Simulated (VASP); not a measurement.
# K3GeCPO7 at 2 levels of theory: results, times and hardware

The system is a periodic cell of composition K3GeCPO7. A run at the r²SCAN level (26 atoms, 4×3×2 k mesh) finished in 5.7 min in VASP, on one NVIDIA H100 GPU and 4 MPI ranks on an AMD EPYC 7R13 (Zen 3).

Cell: 26 atoms, space group P2_1/m, edges of 5.598, 7.345 and 10.005 Å, angles of 90°, 91.4° and 90°, 15.82 Å³ per atom. Single points with forces, stress and field gradients, run with VASP 6.6.1. Settings: a 4×3×2 k mesh; no spin polarisation.

| Method | Basis | Gap (eV) | Pressure (GPa) | Largest force (eV/Å) | Wall time | Hardware |
| --- | --- | --- | --- | --- | --- | --- |
| PBE | PAW (C, Ge_d, K_sv, O, P), 520 eV | 3.89 | 0.1 | 0.317 | 4.8 min | 1 × NVIDIA H100 + 1 MPI rank, AMD EPYC 7R13 (Zen 3) |
| r²SCAN | PAW (C, Ge_d, K_sv, O, P), 580 eV | 4.27 | −3.3 | 0.654 | 5.7 min | 1 × NVIDIA H100 + 4 MPI ranks, AMD EPYC 7R13 (Zen 3) |

No ratio is drawn from the two times, since the runs differ in hardware and settings. The time of r²SCAN includes a first step with PBE, which took 2.7 min. A busy host probably lengthened the run of PBE.

Each step of the r²SCAN run was launched with `mpirun -np 4 vasp_std > vasp.out`.

Each time is the wall time of a single run on a host shared with other jobs, which makes it rough. Other jobs may have used the GPU too. Gaps are read on the k mesh, which can miss the band edges. The results hold for the settings shown, and need not be converged.
